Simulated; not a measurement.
# Si7H7 at 3 levels of theory: results, times and hardware

Si7H7 has 14 atoms, and is taken here with a charge of −1 and with spin multiplicity 3, which need not be its ground state. A run at the PBE0-D4/def2-SVP level (161 basis functions) finished in 19 s, on 4 threads of an Intel Xeon at 2.5 GHz. Every run below took under a minute.

Neighbour distances: Si–Si 2.17 to 2.76 Å, Si–H 1.50 to 1.54 Å. Single points, run with an electronic-structure code. Settings: def2-SVP (161 functions); unrestricted; no search from other starts. Hardware for each run: 4 threads of an Intel Xeon at 2.5 GHz.
- PBE-D4 (started from an earlier run): 11 s; energy −2028.98500 hartree
- r²SCAN-D4 (started from an earlier run): 25 s; energy −2029.83128 hartree
- PBE0-D4: 19 s; energy −2029.17857 hartree

No ratio to PBE-D4 is drawn for r²SCAN-D4 or PBE0-D4, because of different settings or a start from an earlier run. The highest filled level lies above zero in at least one run, where the extra charge is then held only by the finite basis.

The PBE0-D4 run was launched with `dft run in.yaml --threads 4 --pin off --events-out ev --progress --plain --max-ram 4787MiB`.

Each time is the wall time of a single run on a host shared with other jobs, which makes it rough. The times of the program are those of a development build of December 2026. The results hold for the settings shown, and need not be converged.
